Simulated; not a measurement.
# Timings for C2H4BN: LDA, CCSD(T) and more

C2H4BN (SMILES CB1C=N1) has 8 atoms, and is taken here as neutral and with spin multiplicity 1. A run at the CCSD(T)/def2-TZVPP level (180 basis functions) took 26 s, on 2 threads of an Arm Neoverse V2. Every run below took under a minute.

Neighbour distances: C–N 1.30 Å, B–N 1.44 Å, B–C 1.45 to 1.54 Å, C–H 1.09 to 1.10 Å. Single points, run with an electronic-structure code. Each run used 2 threads of an Arm Neoverse V2.

| Method | Basis | Energy (hartree) | Correlation energy (hartree) | HOMO–LUMO gap (eV) | Dipole (D) | Wall time | Notes |
| --- | --- | --- | --- | --- | --- | --- | --- |
| LDA | def2-TZVPP (180 functions) | −156.77543 | – | 3.53 | – | 0.80 s |  |
| BLYP-D4 | def2-TZVPP (180 functions) | −158.19027 | – | 3.72 | – | 1.4 s |  |
| B97M-V | def2-TZVPP (180 functions) | −158.25277 | – | 4.42 | – | 6.5 s |  |
| r²SCAN-D4 | def2-TZVPP (180 functions) | −158.14681 | – | 4.17 | 1.83 | 2.9 s | also forces |
| CAM-B3LYP-D4 | def2-TZVPP (180 functions) | −158.16056 | – | 8.98 | – | 1.9 s |  |
| HSE06-D4 | def2-TZVPP (180 functions) | −158.04110 | – | 5.49 | – | 1.9 s |  |
| PBE0-D4 | def2-TZVPP (180 functions) | −158.05071 | – | 6.29 | – | 1.7 s |  |
| PBE-QIDH | def2-TZVPP (180 functions) | −158.01944 | – | – | – | 3.0 s | 4 frozen orbitals |
| MP2 | def2-QZVPP (348 functions) | −157.88415 | −0.64696 | – | – | 10 s | 4 frozen orbitals |
| RPA@PBE | def2-TZVPP (180 functions) | −158.19038 | −0.99406 | – | – | 2.8 s | 4 frozen orbitals |
| CCSD(T) | def2-TZVPP (180 functions) | −157.89219 | −0.66213 | – | – | 26 s | 4 frozen orbitals |

On like hardware and at like settings, PBE-QIDH/def2-TZVPP took about 2.1 times as long as BLYP-D4/def2-TZVPP, RPA@PBE/def2-TZVPP about 1.9 times and CCSD(T)/def2-TZVPP about 18 times. No ratio to BLYP-D4/def2-TZVPP is drawn for r²SCAN-D4/def2-TZVPP or MP2/def2-QZVPP, since the runs differ in settings.

The CCSD(T)/def2-TZVPP run was launched with `dft run in.yaml --threads 2 --pin off --events-out ev --progress --plain --max-ram 4352MiB`.

Each time is the wall time of a single run on a host shared with other jobs, which makes it rough. The times of the program are those of a development build of December 2026. Unless noted, its times include a search for a lower state from other starts. Results belong to these settings; their convergence is not shown here.
